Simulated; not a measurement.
C3H4AlF at 11 levels of theory: results, times and hardware

C3H4AlF (SMILES FC[C]1=[CH][AlH]1) has 9 atoms, and is taken here as neutral and with spin multiplicity 1. A run at the CCSD(T)/def2-TZVPP level (222 basis functions) took 2.9 min, on 2 threads of an Intel Xeon at 2.7 GHz. Every run below took under five minutes.

Neighbour distances include: Al–C 1.85 to 1.86 Å, C–F 1.38 Å, C–C 1.37 to 1.47 Å, Al–H 1.57 Å. Single points, run with an electronic-structure code. Each one ran with 2 threads of an Intel Xeon at 2.7 GHz.

Method      Basis                       Energy (hartree)  Correlation energy (hartree)  HOMO–LUMO gap (eV)  Dipole (D)  Wall time  Notes
LDA         def2-TZVPP (222 functions)  −456.23087        –                             3.84                –           3.0 s
revPBE-D4   def2-TZVPP (222 functions)  −458.90470        –                             3.99                –           4.6 s
B97M-V      def2-TZVPP (222 functions)  −458.91920        –                             4.42                –           12 s
r²SCAN-D4   def2-TZVPP (222 functions)  −458.86618        –                             4.55                1.63        8.0 s      also forces
HSE06-D4    def2-TZVPP (222 functions)  −458.63877        –                             5.11                –           6.0 s
PBE0-D4     def2-TZVPP (222 functions)  −458.65585        –                             5.87                –           6.0 s
r²SCANh-D4  def2-TZVPP (222 functions)  −458.85312        –                             5.23                –           9.5 s
PBE-QIDH    def2-TZVPP (222 functions)  −458.52848        –                             –                   –           15 s       9 frozen orbitals
MP2         def2-QZVPP (418 functions)  −458.16935        −0.85582                      –                   –           48 s       9 frozen orbitals
RPA@PBE     def2-TZVPP (222 functions)  −458.52881        −1.28719                      –                   –           14 s       9 frozen orbitals
CCSD(T)     def2-TZVPP (222 functions)  −458.15670        −0.85942                      –                   –           2.9 min    9 frozen orbitals

At the same numerical settings on the same kind of machine, PBE-QIDH/def2-TZVPP took about 5.1 times as long as LDA/def2-TZVPP, RPA@PBE/def2-TZVPP about 4.6 times and CCSD(T)/def2-TZVPP about 58 times. No ratio to LDA/def2-TZVPP is drawn for r²SCAN-D4/def2-TZVPP or MP2/def2-QZVPP, since the runs differ in settings.

The CCSD(T)/def2-TZVPP run was launched with:
    dft run in.yaml --threads 2 --pin off --events-out ev --progress --plain --max-ram 4352MiB

Times are wall-clock times, each measured once on a shared host, where other jobs can slow it. The times of the program are those of a development build of December 2026. Unless noted, its times include a search for a lower state from other starts. Results belong to these settings; their convergence is not shown here.
